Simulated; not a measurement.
# How long does r²SCAN take for Be2WN3?

The system is a crystal of composition Be2WN3. A run at the r²SCAN level (6 atoms, 8×12×8 k mesh) finished in 2.3 min, on 1 thread of an Intel Xeon at 2.5 GHz (Skylake/Cascade Lake). Every run below took under ten minutes.

Cell: 6 atoms, space group Pm, edges of 4.444, 2.769 and 5.035 Å, angles of 90°, 113.4° and 90°, 9.47 Å³ per atom. Single points with forces and stress, computed with an electronic-structure code. Settings: an 8×12×8 k mesh; no spin polarisation. Each run used 1 thread of an Intel Xeon at 2.5 GHz (Skylake/Cascade Lake).
- PBE (plane waves to 420 eV with PAW; also bands on a path, DOS, Bader charges, populations and fields on a grid): 6.7 min; no gap, pressure 0.0 GPa, largest force 0.010 eV/Å
- r²SCAN (plane waves to 500 eV with PAW): 2.3 min; no gap, pressure −3.9 GPa, largest force 0.311 eV/Å

No cost ratio is given, since the runs differ in settings.

The r²SCAN run was launched with `dft run input.yaml --threads 1 --pin off --max-ram 2560MiB --backend cpu --events-out ev --progress --plain --runs-dir out`.

Times are wall-clock times, each measured once on a host shared with other jobs, which makes it rough. The times of the program are those of a development build of December 2026. Results belong to these settings; their convergence is not shown here.
